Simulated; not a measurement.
Timings for SiPNH: PBE, RPA@PBE and more

SiPNH has 4 atoms, and is taken here as neutral and with spin multiplicity 2. A run at the RPA@PBE/cc-pVDZ level (55 basis functions) needed 12 s, on 1 thread of an Arm Neoverse V2. Every run below took under a minute.

Neighbour distances: Si–P 2.17 Å, Si–N 1.71 Å, P–H 1.43 Å. Single points, computed with an electronic-structure code. Settings: cc-pVDZ (55 functions); unrestricted. Hardware for each run: 1 thread of an Arm Neoverse V2.

Method   Energy (hartree)  Correlation energy (hartree)  Dipole (D)  Wall time  Notes
PBE      −685.69390        –                             –           11 s
r²SCAN   −685.97595        –                             2.86        23 s       also forces
HF       −684.60597        –                             –           4.4 s
B3LYP    −686.08831        –                             –           10 s
HSE06    −685.72271        –                             –           11 s
r²SCAN0  −685.95430        –                             –           16 s
B2PLYP   −685.73691        –                             –           9.0 s      11 frozen orbitals
MP2      −684.87540        −0.26948                      –           6.0 s      11 frozen orbitals; density fitting; also forces
RPA@PBE  −685.11894        −0.60699                      –           12 s       11 frozen orbitals

No ratio to PBE is drawn for the higher levels, because of different settings or searches for a lower state. ⟨S²⟩ of the unrestricted determinant reaches 2.13, against 0.75 for a pure spin state.

The RPA@PBE run was launched with:
    dft run in.yaml --threads 1 --pin off --events-out ev --progress --plain --max-ram 2393MiB

Times are wall-clock times, each measured once on a shared host, where other jobs can slow it. The times of the program are those of a development build of December 2026. Unless noted, its times include a search for a lower state from other starts. Results belong to these settings; their convergence is not shown here.
